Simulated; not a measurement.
Timings for GaSiHO: PBE, CCSDT(Q) and more

GaSiHO has 4 atoms, and is taken here as neutral and with spin multiplicity 1. A run at the CCSDT(Q)/cc-pVDZ level (64 basis functions) needed 3.6 min, on 1 thread of an Arm Neoverse V1. Every run below took under five minutes.

Neighbour distances: Ga–O 1.82 Å, Si–O 1.63 Å, Si–H 1.50 Å. Single points, run with an electronic-structure code. Each one ran with 1 thread of an Arm Neoverse V1.

Method         Basis                   Energy (hartree)  Correlation energy (hartree)  Wall time  Notes
PBE            cc-pVDZ (64 functions)  −2289.63089       –                             6.0 s      unrestricted
r²SCAN         cc-pVDZ (64 functions)  −2290.06593       –                             25 s       unrestricted
HF             cc-pVDZ (64 functions)  −2287.61858       –                             3.9 s      unrestricted
B3LYP          cc-pVDZ (64 functions)  −2290.22442       –                             5.0 s      unrestricted
PBE0           cc-pVDZ (64 functions)  −2289.69045       –                             6.5 s      unrestricted
ωB97M-V        cc-pVDZ (64 functions)  −2290.01586       –                             19 s       unrestricted
B2PLYP         cc-pVDZ (64 functions)  −2289.55115       –                             11 s       20 frozen orbitals; unrestricted
MP2            6-31G* (71 functions)   −2287.64430       −0.29629                      1.2 s      20 frozen orbitals
RPA@PBE        cc-pVDZ (64 functions)  −2288.09241       −0.52264                      8.5 s      20 frozen orbitals; unrestricted
MRCISD+Q(8,8)  cc-pVDZ (64 functions)  −2287.96228       –                             42 s       frozen core
CCSD(T)        cc-pVDZ (64 functions)  −2287.96230       −0.34372                      11 s       20 frozen orbitals; unrestricted
CCSDT(Q)       cc-pVDZ (64 functions)  −2287.96472       −0.34613                      3.6 min    20 frozen orbitals; unrestricted

No ratio to PBE/cc-pVDZ is drawn for the higher levels, because of different settings or searches for a lower state. ⟨S²⟩ of the unrestricted determinant reaches 0.41, against 0.00 for a pure spin state. CCSDT(Q)/cc-pVDZ lies 2.42 millihartree below CCSD(T)/cc-pVDZ. The T1 diagnostic reaches 0.081, so coupled cluster is less dependable here than usual.

The CCSDT(Q)/cc-pVDZ run was launched with:
    dft run in.yaml --threads 1 --pin off --events-out ev --progress --plain --max-ram 2393MiB

Times are wall-clock times, each measured once on a host shared with other jobs, which makes it rough. The times of the program are those of a development build of December 2026. Unless noted, its times include a search for a lower state from other starts. Results belong to these settings; their convergence is not shown here.
